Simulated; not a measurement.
What BLYP and CCSD(T) cost for GeSi3NH11

GeSi3NH11 (SMILES [SiH3][SiH2][N]([SiH3])[GeH3]) has 16 atoms, and is taken here as neutral and with spin multiplicity 1. A run at the CCSD(T)/def2-SVP level (155 basis functions) finished in 34 s, on 4 threads of an Arm Neoverse V1. Every run below took under a minute.

Neighbour distances include: Ge–N 1.85 Å, Si–Si 2.35 Å, Si–N 1.73 Å, Ge–H 1.54 Å. Single points, computed with an electronic-structure code. Each one ran with 4 threads of an Arm Neoverse V1.

Method      Basis                       Energy (hartree)  Correlation energy (hartree)  HOMO–LUMO gap (eV)  Dipole (D)  Wall time  Notes
BLYP-D4     def2-TZVPP (359 functions)  −3006.96670       –                             4.61                –           5.5 s
revPBE-D4   def2-TZVPP (359 functions)  −3006.60420       –                             4.61                –           5.5 s
B97M-V      def2-TZVPP (359 functions)  −3006.32100       –                             5.04                –           26 s
r²SCAN-D4   def2-TZVPP (359 functions)  −3006.81352       –                             5.05                0.82        12 s       also forces
HSE06-D4    def2-TZVPP (359 functions)  −3006.21948       –                             5.79                –           14 s
PBE0-D4     def2-TZVPP (359 functions)  −3006.24380       –                             6.56                –           11 s
r²SCANh-D4  def2-TZVPP (359 functions)  −3006.79962       –                             5.78                –           18 s
PBE-QIDH    def2-TZVPP (359 functions)  −3005.64705       –                             –                   –           21 s       25 frozen orbitals
MP2         def2-TZVPP (359 functions)  −3003.97783       −0.85647                      –                   –           15 s       25 frozen orbitals
RPA@PBE     def2-TZVPP (359 functions)  −3004.56695       −1.54105                      –                   –           16 s       25 frozen orbitals
CCSD(T)     def2-SVP (155 functions)    −3003.28499       −0.80845                      –                   –           34 s       25 frozen orbitals

With matching settings and hardware, PBE-QIDH/def2-TZVPP took about 3.7 times as long as BLYP-D4/def2-TZVPP, MP2/def2-TZVPP about 2.6 times and RPA@PBE/def2-TZVPP about 2.8 times. No ratio to BLYP-D4/def2-TZVPP is drawn for r²SCAN-D4/def2-TZVPP or CCSD(T)/def2-SVP, since the runs differ in settings.

The CCSD(T)/def2-SVP run was launched with:
    dft run in.yaml --threads 4 --pin off --events-out ev --progress --plain --max-ram 11315MiB

Each time is the wall time of a single run on a shared host, where other jobs can slow it. The times of the program are those of a development build of December 2026. Unless noted, its times include a search for a lower state from other starts. The results hold for the settings shown, and need not be converged.
